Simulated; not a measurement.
# Cd7Se7: results and run times by method

Cd7Se7 has 14 atoms, and is taken here as neutral and with spin multiplicity 1. A run at the RPA@PBE/def2-SVP level (441 basis functions) took 25 s, on one NVIDIA H100 GPU and 2 threads of an AMD EPYC 7R13 (Zen 3), building on an earlier run. Every run below took under a minute.

Neighbour distances: Cd–Cd 3.24 to 3.48 Å, Cd–Se 2.42 to 2.67 Å. Single points, run with an electronic-structure code. Settings: no search from other starts; core potential; started from an earlier run. Hardware for each run: one NVIDIA H100 GPU and 2 threads of an AMD EPYC 7R13 (Zen 3).

| Method | Basis | Energy (hartree) | Correlation energy (hartree) | HOMO–LUMO gap (eV) | Dipole (D) | Wall time | Notes |
| --- | --- | --- | --- | --- | --- | --- | --- |
| LDA | def2-TZVP (616 functions) | −17959.96317 | – | 1.67 | – | 22 s | density fitting |
| PBE-D4 | def2-TZVP (616 functions) | −17983.40043 | – | 1.76 | 5.15 | 24 s | density fitting; also forces |
| r²SCAN-D4 | def2-TZVP (616 functions) | −17986.20350 | – | 2.04 | – | 22 s | density fitting |
| HF | def2-TZVP (616 functions) | −17967.54829 | – | 7.82 | – | 20 s | density fitting |
| B3LYP-D4 | def2-TZVP (616 functions) | −17986.52054 | – | 2.91 | 5.29 | 26 s | density fitting; also forces |
| PBE0-D4 | def2-TZVP (616 functions) | −17983.86583 | – | 3.31 | – | 19 s | density fitting |
| MP2 | def2-SVP (441 functions) | −17969.48376 | −4.27436 | – | – | 21 s | 63 frozen orbitals |
| RPA@PBE | def2-SVP (441 functions) | −17970.69739 | −5.75579 | – | – | 25 s | 63 frozen orbitals |

No ratio to PBE-D4/def2-TZVP is drawn for the higher levels, because of different settings or a start from an earlier run. A busy host probably lengthened several of these runs.

The RPA@PBE/def2-SVP run was launched with `dft run in.yaml --threads 2 --pin off --events-out ev --progress --plain --max-ram 32768MiB --backend cuda --devices 0, --max-vram 18GiB`.

Each time is the wall time of a single run on a shared host, where other jobs can slow it. Other jobs may have used the GPU too. The times of the program are those of a development build of December 2026. Results belong to these settings; their convergence is not shown here.
